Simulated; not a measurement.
# CH4O2Zn at 3 levels of theory: results, times and hardware

CH4O2Zn has 8 atoms, and is taken here as neutral and with spin multiplicity 1. A run at the CCSD(T)/def2-SVP level (93 basis functions) finished in 9.9 s, on 2 threads of an Arm Neoverse V1. Every run below took under a minute.

Neighbour distances: Zn–C 2.18 Å, C–O 1.30 Å, Zn–H 1.58 Å, O–H 0.98 Å. Single points, run with an electronic-structure code. Each one ran with 2 threads of an Arm Neoverse V1.
- MP2 (def2-TZVPP, 213 functions; 8 frozen orbitals): 4.2 s; energy −1969.19805 hartree, correlation energy −1.48251 hartree
- CCSD(T) (def2-SVP, 93 functions; 8 frozen orbitals): 9.9 s; energy −1968.14387 hartree, correlation energy −0.90875 hartree

No ratio is drawn from the two times, since the runs differ in settings.

Another geometry was used too. Neighbour distances: Zn–C 2.27 Å, C–O 1.28 to 1.29 Å, Zn–H 1.49 to 1.52 Å, O–H 0.99 Å. Single point, computed with an electronic-structure code. Settings: def2-SVP (93 functions); no search from other starts. r²SCAN-D4 took 1.7 s on 2 threads of an Arm Neoverse V1. Result: energy −1969.73422 hartree, HOMO–LUMO gap 3.65 eV.

The CCSD(T)/def2-SVP run was launched with `dft run input.yaml --threads 2 --pin off --max-ram 5220MiB --events-out events.jsonl --progress --plain --runs-dir runs`.

Times are wall-clock times, each measured once on a shared host, where other jobs can slow it. The times of the program are those of a development build of December 2026. Unless noted, its times include a search for a lower state from other starts. The results hold for the settings shown, and need not be converged.
